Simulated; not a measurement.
# Al4S4Cl4 at 3 levels of theory: results, times and hardware

Al4S4Cl4 has 12 atoms, and is taken here as neutral and with spin multiplicity 3, which need not be its ground state. A run at the PBE0-D4/def2-SVP level (216 basis functions) finished in 2.3 min, on 4 threads of an Arm Neoverse V1. Every run below took under five minutes.

Neighbour distances: Al–Cl 2.09 Å, Al–S 2.32 Å, Al–Al 3.01 Å. Single points, run with an electronic-structure code. Settings: def2-SVP (216 functions); unrestricted; no search from other starts. Hardware for each run: 4 threads of an Arm Neoverse V1.

| Method | Energy (hartree) | Wall time | Notes |
| --- | --- | --- | --- |
| PBE-D4 | −4400.55651 | 49 s | started from an earlier run |
| r²SCAN-D4 | −4402.20086 | 3.8 min | started from an earlier run |
| PBE0-D4 | −4400.91227 | 2.3 min |  |

No ratio to PBE-D4 is drawn for r²SCAN-D4 or PBE0-D4, because of different settings or a start from an earlier run.

The PBE0-D4 run was launched with `dft run in.yaml --threads 4 --pin off --events-out ev --progress --plain --max-ram 6963MiB`.

Times are wall-clock times, each measured once on a shared host, where other jobs can slow it. The times of the program are those of a development build of December 2026. Results belong to these settings; their convergence is not shown here.
